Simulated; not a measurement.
# The cost of calculations on CH2Ge

CH2Ge has 4 atoms, and is taken here with a charge of +1 and with spin multiplicity 4, which need not be its ground state. A run at the CCSDT(Q)/cc-pVDZ level (51 basis functions) took 10 s, on 1 thread of an Intel Xeon Platinum 8488C (Sapphire Rapids). Every run below took under a minute.

Neighbour distances: Ge–C 1.90 Å, Ge–H 1.55 Å. Single points, computed with an electronic-structure code.

| Method | Basis | Energy (hartree) | Correlation energy (hartree) | Wall time | Hardware | Notes |
| --- | --- | --- | --- | --- | --- | --- |
| LDA | cc-pVDZ (51 functions) | −2112.16229 | – | 0.45 s | 1 thread, Intel Xeon Platinum 8488C (Sapphire Rapids) | unrestricted |
| PBE | cc-pVDZ (51 functions) | −2115.35166 | – | 1.1 s | 1 thread, Intel Xeon Platinum 8488C (Sapphire Rapids) | unrestricted |
| r²SCAN | cc-pVDZ (51 functions) | −2115.69463 | – | 2.5 s | 1 thread, Intel Xeon Platinum 8488C (Sapphire Rapids) | unrestricted; also forces |
| HF | cc-pVDZ (51 functions) | −2113.91230 | – | 1.0 s | 1 thread, Intel Xeon Platinum 8488C (Sapphire Rapids) | unrestricted |
| B3LYP | cc-pVDZ (51 functions) | −2115.76779 | – | 1.4 s | 1 thread, Intel Xeon Platinum 8488C (Sapphire Rapids) | unrestricted |
| PBE0 | cc-pVDZ (51 functions) | −2115.41371 | – | 1.8 s | 1 thread, Intel Xeon Platinum 8488C (Sapphire Rapids) | unrestricted; also forces |
| ωB97M-V | cc-pVDZ (51 functions) | −2115.58471 | – | 6.0 s | 1 thread, Intel Xeon Platinum 8488C (Sapphire Rapids) | unrestricted; also forces |
| B2PLYP | cc-pVDZ (51 functions) | −2115.26369 | – | 1.9 s | 1 thread, Intel Xeon Platinum 8488C (Sapphire Rapids) | 15 frozen orbitals; unrestricted |
| MP2 | cc-pVDZ (51 functions) | −2114.03832 | −0.12772 | 3.2 s | 1 thread, Intel Xeon Platinum 8488C (Sapphire Rapids) | 15 frozen orbitals; restricted open-shell |
| RPA@PBE | cc-pVDZ (51 functions) | −2114.16687 | −0.29123 | 1.7 s | 1 thread, Intel Xeon Platinum 8488C (Sapphire Rapids) | 15 frozen orbitals; unrestricted |
| CCSD(T) | cc-pVDZ (51 functions) | −2114.07682 | −0.16452 | 2.8 s | 1 thread, Intel Xeon Platinum 8488C (Sapphire Rapids) | 15 frozen orbitals; unrestricted; also forces |
| CCSD(T) | def2-TZVPP (107 functions) | −2114.15171 | −0.19776 | 5.5 s | 1 × NVIDIA H100 + 2 threads, AMD EPYC 7R13 (Zen 3) | 15 frozen orbitals; restricted open-shell |
| CCSDT(Q) | cc-pVDZ (51 functions) | −2114.07841 | −0.16610 | 10 s | 1 thread, Intel Xeon Platinum 8488C (Sapphire Rapids) | 15 frozen orbitals; unrestricted |

No ratio to PBE/cc-pVDZ is drawn for the higher levels, because of different hardware or settings or searches for a lower state. CCSDT(Q)/cc-pVDZ lies 1.59 millihartree below CCSD(T)/cc-pVDZ.

The CCSDT(Q)/cc-pVDZ run was launched with `dft run in.yaml --threads 1 --pin off --events-out ev --progress --plain --max-ram 2393MiB`.

Each time is the wall time of a single run on a host shared with other jobs, which makes it rough. Other jobs may have used the GPU too. The times of the program are those of a development build of December 2026. Unless noted, its times include a search for a lower state from other starts. Results belong to these settings; their convergence is not shown here.
